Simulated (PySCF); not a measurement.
# The cost of calculations on YbN2H6

YbN2H6 has 9 atoms, and is taken here with a charge of +3 and with spin multiplicity 1. A run at the CAM-B3LYP level (91 basis functions) finished in 6.9 s in PySCF, on 2 threads of an Intel Xeon 6975P-C (Granite Rapids), building on an earlier run.

Neighbour distances: Yb–N 2.31 Å, N–H 1.04 Å. Single points with forces, computed with PySCF 2.14.0. Settings: Yb lcecp-1-SVP with ECP59, N def2-SVP, H def2-SVP (91 functions); density fitting; 13 f electrons in the core, outside the multiplicity; started from an earlier run. Each run used 2 threads of an Intel Xeon 6975P-C (Granite Rapids).

| Method | Energy (hartree) | HOMO–LUMO gap (eV) | Wall time |
| --- | --- | --- | --- |
| PBE | −151.12286 | 5.52 | 5.8 s |
| revPBE | −151.26382 | 5.54 | 6.1 s |
| TPSS | −151.27887 | 5.86 | 9.3 s |
| CAM-B3LYP | −151.17576 | 10.20 | 6.9 s |

No ratio to PBE is drawn for TPSS or CAM-B3LYP, because of a start from an earlier run.

The CAM-B3LYP run was launched with `OMP_NUM_THREADS=2 python run.py`.

Each time is the wall time of a single run on a host shared with other jobs, which makes it rough. Results belong to these settings; their convergence is not shown here.
